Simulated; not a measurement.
# What PBE and r²SCAN cost for Pt3PdS8

The system is a crystal of composition Pt3PdS8. A run at the r²SCAN level (12 atoms, 6×6×4 k mesh) needed 70 s, on 4 threads of an Intel Xeon Platinum 8259CL (Cascade Lake). Every run below took under five minutes.

Cell: 12 atoms, space group P-3m1, edges of 7.144, 7.144 and 6.460 Å, angles of 90°, 90° and 120°, 23.80 Å³ per atom. Single points with forces and stress, run with an electronic-structure code. Settings: no spin polarisation. Each run used 4 threads of an Intel Xeon Platinum 8259CL (Cascade Lake).
- PBE (plane waves to 420 eV with PAW; 3×3×4 mesh): 4.1 s; gap 1.34 eV, pressure 0.0 GPa, largest force 0.009 eV/Å
- PBEsol (plane waves to 420 eV with PAW; 6×6×4 mesh; also bands on a path, DOS, populations and fields on a grid): 44 s; gap 1.05 eV, pressure −3.5 GPa, largest force 0.414 eV/Å
- r²SCAN (plane waves to 500 eV with PAW; 6×6×4 mesh; also bands on a path, DOS, populations and fields on a grid): 70 s; gap 1.23 eV, pressure −1.9 GPa, largest force 0.085 eV/Å

No ratio to PBE is drawn for r²SCAN, since the runs differ in settings.

The r²SCAN run was launched with `dft run input.yaml --threads 4 --pin off --max-ram 8192MiB --backend cpu --events-out ev --progress --plain --runs-dir out`.

Each time is the wall time of a single run on a host shared with other jobs, which makes it rough. The times of the program are those of a development build of December 2026. Gaps are read on the k mesh, which can miss the band edges. Results belong to these settings; their convergence is not shown here.
